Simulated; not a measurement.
# How long does CCSD(T) take for C6H7NO?

C6H7NO (SMILES N#CCC1=C(O)CC1) has 15 atoms, and is taken here as neutral and with spin multiplicity 1. A run at the CCSD(T)/def2-SVP level (147 basis functions) finished in 71 s, on 2 threads of an Arm Neoverse V1. Every run below took under five minutes.

Neighbour distances include: C–O 1.35 Å, C–N 1.17 Å, C–C 1.36 to 1.57 Å, O–H 0.98 Å. Single points, computed with an electronic-structure code. Each run used 2 threads of an Arm Neoverse V1.

| Method | Basis | Energy (hartree) | Correlation energy (hartree) | Wall time | Notes |
| --- | --- | --- | --- | --- | --- |
| MP2 | def2-TZVPP (346 functions) | −362.05818 | −1.39198 | 19 s | 8 frozen orbitals |
| CCSD(T) | def2-SVP (147 functions) | −361.48963 | −1.23361 | 71 s | 8 frozen orbitals |

No cost ratio is given, since the runs differ in settings.

Another geometry was used too. Neighbour distances include: C–O 1.35 Å, C–N 1.14 Å, C–C 1.33 to 1.55 Å, O–H 0.96 Å. Single point, computed with an electronic-structure code. Settings: def2-SVP (147 functions); no search from other starts. r²SCAN-D4 took 3.6 s on 2 threads of an Arm Neoverse V1. Result: energy −362.27765 hartree, HOMO–LUMO gap 5.50 eV.

The CCSD(T)/def2-SVP run was launched with `dft run input.yaml --threads 2 --pin off --max-ram 5220MiB --events-out events.jsonl --progress --plain --runs-dir runs`.

Times are wall-clock times, each measured once on a host shared with other jobs, which makes it rough. The times of the program are those of a development build of December 2026. Unless noted, its times include a search for a lower state from other starts. The results hold for the settings shown, and need not be converged.
